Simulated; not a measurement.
B2SiH5F: results and run times by method

B2SiH5F (SMILES B[SiH](B)F) has 9 atoms, and is taken here as neutral and with spin multiplicity 1. A run at the CCSD(T)/def2-TZVPP level (205 basis functions) took 3.9 min, on 2 threads of an Intel Xeon at 2.5 GHz. Every run below took under five minutes.

Neighbour distances: Si–F 1.61 Å, B–Si 2.00 Å, Si–H 1.50 Å, B–H 1.19 to 1.20 Å. Single points, computed with an electronic-structure code. Each run used 2 threads of an Intel Xeon at 2.5 GHz.

Method        Basis                       Energy (hartree)  Correlation energy (hartree)  HOMO–LUMO gap (eV)  Dipole (D)  Wall time  Notes
LDA           def2-TZVPP (205 functions)  −439.66737        –                             2.67                –           9.6 s
revPBE-D4     def2-TZVPP (205 functions)  −441.99218        –                             2.89                –           15 s
B97M-V        def2-TZVPP (205 functions)  −442.00334        –                             3.33                –           49 s
r²SCAN-D4     def2-TZVPP (205 functions)  −441.98279        –                             3.37                1.33        28 s       also forces
CAM-B3LYP-D4  def2-TZVPP (205 functions)  −442.04177        –                             7.45                –           24 s
HSE06-D4      def2-TZVPP (205 functions)  −441.78070        –                             4.20                –           21 s
PBE0-D4       def2-TZVPP (205 functions)  −441.79609        –                             4.98                –           19 s
B2PLYP        def2-TZVPP (205 functions)  −441.85958        –                             –                   –           39 s       8 frozen orbitals
MP2           def2-QZVPP (391 functions)  −441.34507        −0.61066                      –                   –           1.7 min    8 frozen orbitals
RPA@PBE       def2-TZVPP (205 functions)  −441.66751        −1.00122                      –                   –           15 s       8 frozen orbitals
CCSD(T)       def2-TZVPP (205 functions)  −441.34995        −0.63195                      –                   –           3.9 min    8 frozen orbitals

With matching settings and hardware, CCSD(T)/def2-TZVPP took about 16 times as long as RPA@PBE/def2-TZVPP. A busy host probably lengthened several of these runs.

The CCSD(T)/def2-TZVPP run was launched with:
    dft run in.yaml --threads 2 --pin off --events-out ev --progress --plain --max-ram 4352MiB

Times are wall-clock times, each measured once on a shared host, where other jobs can slow it. The program was a development build of December 2026, and later builds may differ in speed. Unless noted, its times include a search for a lower state from other starts. Results belong to these settings; their convergence is not shown here.
